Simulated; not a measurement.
What PBE and HSE06 cost for AuGe64

The system is a supercell of composition AuGe64 with a charge of +1 per cell. A run at the HSE06 level (65 atoms, 1×1×1 k mesh) needed 2.2 min, on one NVIDIA H100 GPU and 2 threads of an AMD EPYC 7R13 (Zen 3). Every run below took under five minutes.

Cell: 65 atoms, edges of 11.351 Å, angles of 90°, 22.50 Å³ per atom. Single points with forces, populations and analysis of states, computed with an electronic-structure code. Settings: no spin polarisation. Each one ran with one NVIDIA H100 GPU and 2 threads of an AMD EPYC 7R13 (Zen 3).

Method  Basis        k mesh         Gap (eV)  Largest force (eV/Å)  Wall time  Notes
PBE     PAW, 420 eV  1×1×1 shifted  0.47      0.113                 16 s       symmetry off
PBEsol  PAW, 420 eV  1×1×1          none      0.195                 8.2 s
r²SCAN  PAW, 500 eV  1×1×1 shifted  0.77      0.061                 19 s       symmetry off
HSE06   PAW, 420 eV  1×1×1          0.56      0.230                 2.2 min

No ratio to PBE is drawn for r²SCAN or HSE06, since the runs differ in settings. HSE06 gives a gap of 0.56 eV where PBEsol gives none.

The HSE06 run was launched with:
    dft run in.yaml --threads 2 --pin off --max-ram 30400MiB --runs-dir r --events-out ev --progress --plain --backend cuda --devices 0, --max-vram 18GiB

Times are wall-clock times, each measured once on a shared host, where other jobs can slow it. Other jobs may have used the GPU too. The program was a development build of December 2026, and later builds may differ in speed. Gaps lie between the cell's highest filled and lowest empty level on the k mesh. The 1×1×1 mesh is coarse, and a denser one would cost more. Results belong to these settings; their convergence is not shown here.
